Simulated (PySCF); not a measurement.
# Timings for C9H12: KT3 and B3LYP

C9H12 (SMILES C#CC1C(C)C1C(=C)C) has 21 atoms, and is taken here as neutral and with spin multiplicity 1. A run at the B3LYP/def2-SVP level (186 basis functions) took 13 s in PySCF, on 1 thread of an Intel Xeon Platinum 8581C (Emerald Rapids). Every run below took under a minute.

Neighbour distances: C–C 1.20 to 1.52 Å, C–H 1.05 to 1.09 Å. Single point, run with PySCF 2.14.0 (with in-house routines). Settings: def2-SVP (186 functions); density fitting; continuum solvent, tetrahydrofuran. B3LYP took 13 s on 1 thread of an Intel Xeon Platinum 8581C (Emerald Rapids). Result: energy −349.81771 hartree, HOMO–LUMO gap 6.47 eV, dipole 1.02 D.

The geometry is the same as above. NMR calculation with field gradients, computed with PySCF 2.14.0 (with in-house routines). Settings: pcSseg-1 (213 functions); density fitting; continuum solvent, tetrahydrofuran. KT3 took 28 s on 1 thread of an Intel Xeon Platinum 8581C (Emerald Rapids). Result: mean C shielding 126.7 ppm, mean H shielding 29.63 ppm, HOMO–LUMO gap 4.82 eV.

Each time is the wall time of a single run on a host shared with other jobs, which makes it rough. Results belong to these settings; their convergence is not shown here.
